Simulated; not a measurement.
# The cost of calculations on Ca5Ge3

The system is a crystal of composition Ca5Ge3. A relaxation of cell and atoms at the r²SCAN level (16 atoms, 8×8×8 k mesh) needed 7.0 min, on 8 threads of an Arm Neoverse V1.

Starting cell: 16 atoms, space group I4/mcm, edges of 9.228 Å, angles of 130.6°, 130.6° and 72.5°, 27.69 Å³ per atom. Relaxations of cell and atoms, run with an electronic-structure code. Further output: fields on a grid. Settings: an 8×8×8 k mesh; no spin polarisation.
- PBE (plane waves to 420 eV with PAW): 16 min on 1 thread of an Intel Xeon Platinum 8488C (Sapphire Rapids); relaxed volume 27.70 Å³/atom, no gap
- r²SCAN (plane waves to 500 eV with PAW): 7.0 min on 8 threads of an Arm Neoverse V1; relaxed volume 27.38 Å³/atom, no gap

No ratio is drawn from the two times, since the runs differ in hardware and settings.

The r²SCAN run was launched with `dft run input.yaml --threads 8 --pin off --max-ram 22528MiB --backend cpu --events-out ev --progress --plain --runs-dir out`.

Each time is the wall time of a single run on a host shared with other jobs, which makes it rough. The times of the program are those of a development build of December 2026. Results belong to these settings; their convergence is not shown here.
